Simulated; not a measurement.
# The cost of calculations on PtCl2

PtCl2 has 3 atoms, and is taken here as neutral and with spin multiplicity 1. A run at the CCSD(T)/def2-TZVPP level (140 basis functions) finished in 10 s, on 4 threads of an Arm Neoverse V1, building on an earlier run. Every run below took under a minute.

Neighbour distances: Pt–Cl 2.11 Å, Cl–Cl 2.20 Å. Single points, run with an electronic-structure code. Settings: no search from other starts; core potential; started from an earlier run. Each one ran with 4 threads of an Arm Neoverse V1.

| Method | Basis | Energy (hartree) | Correlation energy (hartree) | HOMO–LUMO gap (eV) | Dipole (D) | Wall time | Notes |
| --- | --- | --- | --- | --- | --- | --- | --- |
| PBE-D4 | def2-TZVP (114 functions) | −1039.39434 | – | 0.60 | 2.22 | 0.95 s | also forces |
| r²SCAN-D4 | def2-TZVP (114 functions) | −1039.69733 | – | 0.84 | – | 2.0 s |  |
| HSE06-D4 | def2-TZVP (114 functions) | −1039.37763 | – | 1.84 | – | 1.1 s |  |
| PBE0-D4 | def2-TZVP (114 functions) | −1039.39240 | – | 2.61 | – | 1.1 s |  |
| ωB97M-V | def2-TZVP (114 functions) | −1039.55247 | – | 6.76 | – | 3.5 s |  |
| CCSD(T) | def2-TZVPP (140 functions) | −1038.37832 | −1.03851 | – | – | 10 s | 10 frozen orbitals |

No ratio to PBE-D4/def2-TZVP is drawn for the higher levels, since the runs differ in settings.

The CCSD(T)/def2-TZVPP run was launched with `dft run in.yaml --threads 4 --pin off --events-out ev --progress --plain --max-ram 3916MiB`.

Each time is the wall time of a single run on a host shared with other jobs, which makes it rough. The program was a development build of December 2026, and later builds may differ in speed. Results belong to these settings; their convergence is not shown here.
